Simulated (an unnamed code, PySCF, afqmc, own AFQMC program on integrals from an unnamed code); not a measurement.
# What PBE cost for AlOCl

AlOCl (SMILES [O]=[Al][Cl]) has 3 atoms, and is taken here as neutral and with spin multiplicity 1. A run at the AFQMC/HF/def2-TZVP level (105 basis functions) finished in afqmc, on one NVIDIA H100 GPU and 2 threads of an AMD EPYC 7R13 (Zen 3), building on an earlier run.

Neighbour distances: Al–Cl 2.01 Å, Al–O 1.57 Å. Single points, run with the unnamed code. Settings: STO-3G (23 functions). Hardware for each run: 1 thread of an Arm Neoverse V2.

| Method | Energy (hartree) | Correlation energy (hartree) | Wall time | Notes |
| --- | --- | --- | --- | --- |
| BLYP | −768.80427 | – | 0.88 s |  |
| PBE | −768.47635 | – | 0.88 s |  |
| r²SCAN | −768.84305 | – | 2.1 s |  |
| HF | −767.43729 | – | 0.12 s |  |
| B3LYP | −768.88645 | – | 0.92 s |  |
| PBE0 | −768.57862 | – | 0.88 s |  |
| ωB97M-V | −768.96756 | – | 13 s |  |
| B2PLYP | −768.51969 | – | 1.4 s | 11 frozen orbitals |
| MP2 | −767.55494 | −0.11765 | 0.14 s | 11 frozen orbitals |
| RPA@PBE | −767.61971 | −0.21348 | 1.4 s | 11 frozen orbitals |
| CCSD(T) | −767.57330 | −0.13601 | 0.20 s | 11 frozen orbitals |
| CCSDT | −767.57468 | −0.13739 | 0.34 s | 11 frozen orbitals |
| CCSDT(Q) | −767.57394 | −0.13665 | 0.50 s | 11 frozen orbitals |
| CCSDTQ | −767.57403 | −0.13674 | 7.8 s | 11 frozen orbitals |
| full CI | −767.57306 | – | 0.66 s | 11 frozen orbitals |

At the same numerical settings on the same kind of machine, ωB97M-V took about 5.9 times as long as r²SCAN, B2PLYP about 0.63 times and RPA@PBE about 0.63 times. A ratio under one can come from fewer iterations or a quieter host. No ratio to r²SCAN is drawn for the other higher levels, because of different settings or a very short run. CCSDTQ lies 0.73 millihartree below CCSD(T).

Another geometry was used too. Neighbour distances: Al–Cl 2.07 Å, Al–O 1.60 Å. Single point, run with afqmc (an in-house AFQMC program). Settings: def2-TZVP (105 functions); 16 correlated electrons; integrals made beforehand. AFQMC/HF (phaseless, with the HF trial state; statistical error 1.17 millihartree) result: energy −776.91847 hartree.

Neighbour distances: Al–Cl 2.01 Å, Al–O 1.57 Å. Single points, computed with PySCF 2.14.0. Settings: STO-3G (23 functions). Each run used 1 thread of an Arm Neoverse V1.

| Method | Energy (hartree) | Correlation energy (hartree) | HOMO–LUMO gap (eV) | Dipole (D) | Notes |
| --- | --- | --- | --- | --- | --- |
| PBE | −768.47635 | – | 4.01 | 0.34 |  |
| r²SCAN | −768.84303 | – | 4.50 | 0.20 |  |
| PBE0 | −768.57862 | – | 6.52 | 0.16 |  |
| B2PLYP | −768.51969 | – | – | – | 11 frozen orbitals |
| MP2 | −767.55494 | −0.11765 | – | – | 11 frozen orbitals |
| CISD | −767.55500 | −0.11771 | – | – | 11 frozen orbitals |
| CCSD(T) | −767.57330 | −0.13601 | – | – | 11 frozen orbitals |
| CCSDTQ | −767.57403 | −0.13674 | – | – | 11 frozen orbitals |

CCSDTQ lies 0.73 millihartree below CCSD(T).

The starting geometry is the same as just above. Geometry optimisations, run with the unnamed code.

| Method | Basis | Energy (hartree) | Dipole (D) | Wall time | Hardware |
| --- | --- | --- | --- | --- | --- |
| PBE0 | def2-SVP (50 functions) | −777.26619 | 3.45 | 9.0 s | 1 × NVIDIA H100 + 1 thread, AMD EPYC 7R13 (Zen 3) |
| PBE0-D4 | def2-TZVP (105 functions) | −777.61228 | 3.99 | 2.4 s | 4 threads, Arm Neoverse V2 |

No cost ratio is given, since the runs differ in hardware and settings.

The AFQMC/HF/def2-TZVP run was launched with `afqmc ham --method phaseless --trial hf --walkers 4000 --populations 20 --least-time 40 --time-step 0.005 --steps-per-block 20 --equilibration-blocks 112 --max-blocks 4000 --target-error 0.0012000000000000001 --factor-cut 1e-05 --seed 1793 --taylor-order 6`.

Each time is the wall time of a single run on a host shared with other jobs, which makes it rough. Other jobs may have used the GPU too. The times of the unnamed code are those of a development build of December 2026. Unless noted, its times include a search for a lower state from other starts. The results hold for the settings shown, and need not be converged.
